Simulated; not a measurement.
# CH6GeN: results and run times by method

CH6GeN (SMILES [CH3][GeH][NH2]) has 9 atoms, and is taken here as neutral and with spin multiplicity 2. A run at the CCSD(T)/def2-TZVPP level (194 basis functions) finished in 3.4 min, on 4 threads of an Arm Neoverse V1. Every run below took under five minutes.

Neighbour distances include: Ge–N 1.85 Å, Ge–C 1.96 Å, Ge–H 1.56 Å, N–H 1.01 Å. Single points, run with an electronic-structure code. Settings: unrestricted. Each run used 4 threads of an Arm Neoverse V1.

| Method | Basis | Energy (hartree) | Correlation energy (hartree) | Dipole (D) | Wall time | Notes |
| --- | --- | --- | --- | --- | --- | --- |
| BLYP-D4 | def2-TZVPP (194 functions) | −2173.51184 | – | – | 2.1 s |  |
| revPBE-D4 | def2-TZVPP (194 functions) | −2173.31855 | – | – | 2.3 s |  |
| B97M-V | def2-TZVPP (194 functions) | −2173.09174 | – | – | 9.5 s |  |
| r²SCAN-D4 | def2-TZVPP (194 functions) | −2173.42671 | – | 1.02 | 5.5 s | also forces |
| HSE06-D4 | def2-TZVPP (194 functions) | −2173.11148 | – | – | 3.4 s |  |
| LC-ωPBE | def2-TZVPP (194 functions) | −2173.16093 | – | – | 3.0 s |  |
| PBE0-D4 | def2-TZVPP (194 functions) | −2173.11684 | – | – | 3.1 s |  |
| B2PLYP | def2-TZVPP (194 functions) | −2173.03587 | – | – | 5.5 s | 11 frozen orbitals |
| MP2 | def2-QZVPP (383 functions) | −2172.17903 | −0.92811 | – | 19 s | 11 frozen orbitals |
| RPA@PBE | def2-TZVPP (194 functions) | −2172.20310 | −1.04972 | – | 6.0 s | 11 frozen orbitals |
| CCSD(T) | def2-TZVPP (194 functions) | −2171.89473 | −0.69078 | – | 3.4 min | 11 frozen orbitals |

No ratio to BLYP-D4/def2-TZVPP is drawn for the higher levels, because of different settings or searches for a lower state.

The CCSD(T)/def2-TZVPP run was launched with `dft run in.yaml --threads 4 --pin off --events-out ev --progress --plain --max-ram 10444MiB`.

Times are wall-clock times, each measured once on a shared host, where other jobs can slow it. The program was a development build of December 2026, and later builds may differ in speed. Unless noted, its times include a search for a lower state from other starts. The results hold for the settings shown, and need not be converged.
